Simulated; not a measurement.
# How long does CCSD(T) take for C4H6S?

C4H6S (SMILES C=CC(C)=S) has 11 atoms, and is taken here as neutral and with spin multiplicity 1. A run at the CCSD(T)/def2-TZVPP level (250 basis functions) needed 2.3 min, on 4 threads of an Arm Neoverse V1.

Neighbour distances: C–S 1.63 Å, C–C 1.33 to 1.49 Å, C–H 1.08 to 1.10 Å. Single points, computed with an electronic-structure code. Each run used 4 threads of an Arm Neoverse V1.

| Method | Basis | Energy (hartree) | Correlation energy (hartree) | HOMO–LUMO gap (eV) | Dipole (D) | Wall time | Notes |
| --- | --- | --- | --- | --- | --- | --- | --- |
| PBE-D4 | def2-TZVPP (250 functions) | −553.88479 | – | 1.73 | 2.67 | 2.9 s | also forces |
| r²SCAN-D4 | def2-TZVPP (250 functions) | −554.13688 | – | 2.01 | 2.84 | 4.5 s | also forces |
| B3LYP-D4 | def2-TZVPP (250 functions) | −554.29889 | – | 3.38 | 2.72 | 4.4 s | also forces |
| PBE0-D4 | def2-TZVPP (250 functions) | −553.93235 | – | 3.80 | – | 2.7 s |  |
| ωB97X-V | def2-TZVPP (250 functions) | −554.14886 | – | 8.30 | – | 7.0 s |  |
| B2PLYP | def2-TZVPP (250 functions) | −553.98786 | – | – | – | 6.0 s | 9 frozen orbitals |
| MP2 | def2-QZVPP (478 functions) | −553.42515 | −0.88174 | – | – | 33 s | 9 frozen orbitals |
| CCSD(T) | def2-TZVPP (250 functions) | −553.43847 | −0.91312 | – | – | 2.3 min | 9 frozen orbitals |

With matching settings and hardware, r²SCAN-D4/def2-TZVPP took about 1.5 times as long as PBE-D4/def2-TZVPP, and B3LYP-D4/def2-TZVPP about 1.5 times. No ratio to PBE-D4/def2-TZVPP is drawn for the other higher levels, since the runs differ in settings.

The CCSD(T)/def2-TZVPP run was launched with `dft run in.yaml --threads 4 --pin off --events-out ev --progress --plain --max-ram 10444MiB`.

Each time is the wall time of a single run on a host shared with other jobs, which makes it rough. The program was a development build of December 2026, and later builds may differ in speed. Unless noted, its times include a search for a lower state from other starts. Results belong to these settings; their convergence is not shown here.
